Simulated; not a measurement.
ScF: results and run times by method

ScF has 2 atoms, and is taken here with a charge of +1 and with spin multiplicity 2. A run at the CCSD(T)/def2-QZVPP level (150 basis functions) finished in 4.2 s, on one NVIDIA H100 GPU and 2 threads of an AMD EPYC 7R13 (Zen 3). Every run below took under a minute.

Neighbour distances: Sc–F 1.78 Å. Single points, run with an electronic-structure code. Settings: unrestricted.

Method     Basis                       Energy (hartree)  Correlation energy (hartree)  Wall time  Hardware                                            Notes
PBE-D4     def2-TZVPP (95 functions)   −860.05841        –                             7.5 s      2 threads, AMD EPYC 7R13 (Zen 3)
r²SCAN-D4  def2-TZVPP (95 functions)   −860.30106        –                             21 s       2 threads, AMD EPYC 7R13 (Zen 3)
B3LYP-D4   def2-TZVPP (95 functions)   −860.39181        –                             11 s       2 threads, AMD EPYC 7R13 (Zen 3)
PBE0-D4    def2-TZVPP (95 functions)   −860.09132        –                             8.0 s      2 threads, AMD EPYC 7R13 (Zen 3)
ωB97M-V    def2-TZVPP (95 functions)   −860.30963        –                             13 s       2 threads, AMD EPYC 7R13 (Zen 3)
B2PLYP     def2-TZVPP (95 functions)   −860.16132        –                             5.5 s      2 threads, AMD EPYC 7R13 (Zen 3)                    6 frozen orbitals
CCSD(T)    def2-TZVPP (95 functions)   −859.59479        −0.50964                      8.0 s      2 threads, AMD EPYC 7R13 (Zen 3)                    6 frozen orbitals
CCSD(T)    def2-QZVPP (150 functions)  −859.68954        −0.58424                      4.2 s      1 × NVIDIA H100 + 2 threads, AMD EPYC 7R13 (Zen 3)  6 frozen orbitals

No ratio to PBE-D4/def2-TZVPP is drawn for the higher levels, because of different hardware or settings or searches for a lower state.

The CCSD(T)/def2-QZVPP run was launched with:
    dft run in.yaml --threads 2 --pin off --events-out ev --progress --plain --max-ram 20480MiB --backend cuda --devices 0, --max-vram 18GiB

Each time is the wall time of a single run on a host shared with other jobs, which makes it rough. Other jobs may have used the GPU too. The program was a development build of December 2026, and later builds may differ in speed. Unless noted, its times include a search for a lower state from other starts. Results belong to these settings; their convergence is not shown here.
